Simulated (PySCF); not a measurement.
# What WP04 and PBE0 cost for C6H8Cl2

C6H8Cl2 (SMILES ClC1C=CCC(Cl)C1) has 16 atoms, and is taken here as neutral and with spin multiplicity 1. An NMR calculation at the PBE0/6-31G* level (136 basis functions) needed 42 s in PySCF, on 1 thread of an Intel Xeon at 2.5 GHz. Every run below took under five minutes.

Neighbour distances: C–Cl 1.80 to 1.82 Å, C–C 1.34 to 1.52 Å, C–H 1.09 to 1.11 Å. NMR calculations, computed with PySCF 2.14.0 (with in-house routines). Settings: density fitting. Hardware for each run: 1 thread of an Intel Xeon at 2.5 GHz.

| Method | Basis | Mean C shielding (ppm) | Mean H shielding (ppm) | HOMO–LUMO gap (eV) | Wall time | Notes |
| --- | --- | --- | --- | --- | --- | --- |
| PBE0 | 6-31G* (136 functions) | 125.0 | 28.37 | 7.19 | 42 s |  |
| WP04 | pcSseg-1 (190 functions) | 93.7 | 27.84 | 6.09 | 66 s | continuum solvent, chloroform |

No ratio is drawn from the two times, since the runs differ in settings.

Times are wall-clock times, each measured once on a host shared with other jobs, which makes it rough. Results belong to these settings; their convergence is not shown here.
